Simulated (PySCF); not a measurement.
# Timings for HoN2H4: TPSSh and B3LYP

HoN2H4 has 7 atoms, and is taken here with a charge of +1 and with spin multiplicity 1. A run at the B3LYP level (81 basis functions) finished in 3.1 s in PySCF, on 2 threads of an Arm Neoverse V1, building on an earlier run. Every run below took under ten seconds.

Neighbour distances: Ho–N 2.06 Å, Ho–H 2.75 Å, N–H 1.02 Å. Single points with forces, run with PySCF 2.14.0. Settings: Ho lcecp-1-SVP with ECP56, N def2-SVP, H def2-SVP (81 functions); density fitting; 10 f electrons in the core, outside the multiplicity; started from an earlier run. Each one ran with 2 threads of an Arm Neoverse V1.

| Method | Energy (hartree) | HOMO–LUMO gap (eV) | Wall time |
| --- | --- | --- | --- |
| B3LYP | −149.33304 | 4.32 | 3.1 s |
| TPSSh | −149.31571 | 3.93 | 4.5 s |

No ratio is drawn from the two times, because of a start from an earlier run.

The B3LYP run was launched with `OMP_NUM_THREADS=2 python run.py`.

Each time is the wall time of a single run on a shared host, where other jobs can slow it. The results hold for the settings shown, and need not be converged.
